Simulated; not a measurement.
HfB: results and run times by method

HfB has 2 atoms, and is taken here with a charge of +1 and with spin multiplicity 1. A run at the RPA@PBE/def2-TZVPP level (87 basis functions) needed 51 s, on 1 thread of an AMD EPYC 7R13 (Zen 3).

Neighbour distances: Hf–B 2.17 Å. Single points, run with an electronic-structure code. Settings: unrestricted; core potential.

Method   Basis                       Energy (hartree)  Correlation energy (hartree)  Wall time  Hardware                                            Notes
PBE      def2-TZVPP (87 functions)   −72.32892         –                             42 s       1 thread, AMD EPYC 7R13 (Zen 3)
revPBE   def2-TZVPP (87 functions)   −72.40532         –                             38 s       1 thread, AMD EPYC 7R13 (Zen 3)
r²SCAN   def2-TZVPP (87 functions)   −72.35500         –                             1.9 min    1 thread, AMD EPYC 7R13 (Zen 3)
HF       def2-TZVPP (87 functions)   −71.71800         –                             16 s       1 thread, AMD EPYC 7R13 (Zen 3)
B3LYP    def2-TZVPP (87 functions)   −72.36799         –                             31 s       1 thread, AMD EPYC 7R13 (Zen 3)
PBE0     def2-TZVPP (87 functions)   −72.29823         –                             35 s       1 thread, AMD EPYC 7R13 (Zen 3)
ωB97M-V  def2-TZVPP (87 functions)   −72.24584         –                             1.7 min    1 thread, AMD EPYC 7R13 (Zen 3)
B2PLYP   def2-TZVPP (87 functions)   −72.15136         –                             52 s       1 thread, AMD EPYC 7R13 (Zen 3)                     5 frozen orbitals
B2PLYP   def2-QZVPP (138 functions)  −72.15537         –                             25 s       1 × NVIDIA H100 + 2 threads, AMD EPYC 7R13 (Zen 3)  5 frozen orbitals
RPA@PBE  def2-TZVPP (87 functions)   −71.95230         −0.26253                      51 s       1 thread, AMD EPYC 7R13 (Zen 3)                     5 frozen orbitals

No ratio to PBE/def2-TZVPP is drawn for the higher levels, because of different hardware or settings or searches for a lower state. ⟨S²⟩ of the unrestricted determinant reaches 2.01, against 0.00 for a pure spin state.

The RPA@PBE/def2-TZVPP run was launched with:
    dft run in.yaml --threads 1 --pin off --events-out ev --progress --plain --max-ram 2816MiB --backend cpu

Times are wall-clock times, each measured once on a shared host, where other jobs can slow it. Other jobs may have used the GPU too. The times of the program are those of a development build of December 2026. Unless noted, its times include a search for a lower state from other starts. The results hold for the settings shown, and need not be converged.
